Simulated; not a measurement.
# How long does CCSD(T) take for C4H4N2OS?

C4H4N2OS (SMILES O=Cc1[nH]ncc1S) has 12 atoms, and is taken here as neutral and with spin multiplicity 1. A run at the CCSD(T)/def2-SVP level (136 basis functions) took 45 s, on 2 threads of an Arm Neoverse V1.

Neighbour distances include: C–S 1.75 Å, C–O 1.21 Å, N–N 1.31 Å, C–N 1.33 to 1.36 Å. Single points, computed with an electronic-structure code. Each run used 2 threads of an Arm Neoverse V1.

| Method | Basis | Energy (hartree) | Correlation energy (hartree) | Wall time | Notes |
| --- | --- | --- | --- | --- | --- |
| MP2 | def2-TZVPP (315 functions) | −736.62321 | −1.43351 | 18 s | 12 frozen orbitals |
| CCSD(T) | def2-SVP (136 functions) | −735.90265 | −1.23916 | 45 s | 12 frozen orbitals |

No cost ratio is given, since the runs differ in settings.

Another geometry was used too. Neighbour distances include: C–S 1.73 Å, C–O 1.21 Å, N–N 1.32 Å, C–N 1.32 to 1.36 Å. Single point, computed with an electronic-structure code. Settings: def2-SVP (136 functions); no search from other starts. r²SCAN-D4 took 3.0 s on 2 threads of an Arm Neoverse V1. Result: energy −737.13752 hartree, HOMO–LUMO gap 3.19 eV.

The CCSD(T)/def2-SVP run was launched with `dft run input.yaml --threads 2 --pin off --max-ram 5220MiB --events-out events.jsonl --progress --plain --runs-dir runs`.

Each time is the wall time of a single run on a host shared with other jobs, which makes it rough. The times of the program are those of a development build of December 2026. Unless noted, its times include a search for a lower state from other starts. Results belong to these settings; their convergence is not shown here.
